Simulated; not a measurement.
# The cost of calculations on C3H11InS

C3H11InS has 16 atoms, and is taken here as neutral and with spin multiplicity 3, which need not be its ground state. A run at the PBE0-D4/def2-TZVP level (246 basis functions) took 58 s, on 2 threads of an AMD EPYC 7R13 (Zen 3). Every run below took under a minute.

Neighbour distances: In–S 2.94 Å, In–C 2.18 to 2.19 Å, S–H 1.35 Å, C–H 1.10 Å. Single points, computed with an electronic-structure code. Settings: def2-TZVP (246 functions); unrestricted; no search from other starts; core potential. Hardware for each run: 2 threads of an AMD EPYC 7R13 (Zen 3).

| Method | Energy (hartree) | Wall time | Notes |
| --- | --- | --- | --- |
| PBE-D4 | −708.78616 | 18 s | started from an earlier run |
| r²SCAN-D4 | −709.09108 | 46 s | started from an earlier run |
| PBE0-D4 | −708.83153 | 58 s |  |

No ratio to PBE-D4 is drawn for r²SCAN-D4 or PBE0-D4, because of different settings or a start from an earlier run.

The PBE0-D4 run was launched with `dft run in.yaml --threads 2 --pin off --events-out ev --progress --plain --max-ram 32768MiB --backend cpu`.

Times are wall-clock times, each measured once on a shared host, where other jobs can slow it. The program was a development build of December 2026, and later builds may differ in speed. Results belong to these settings; their convergence is not shown here.
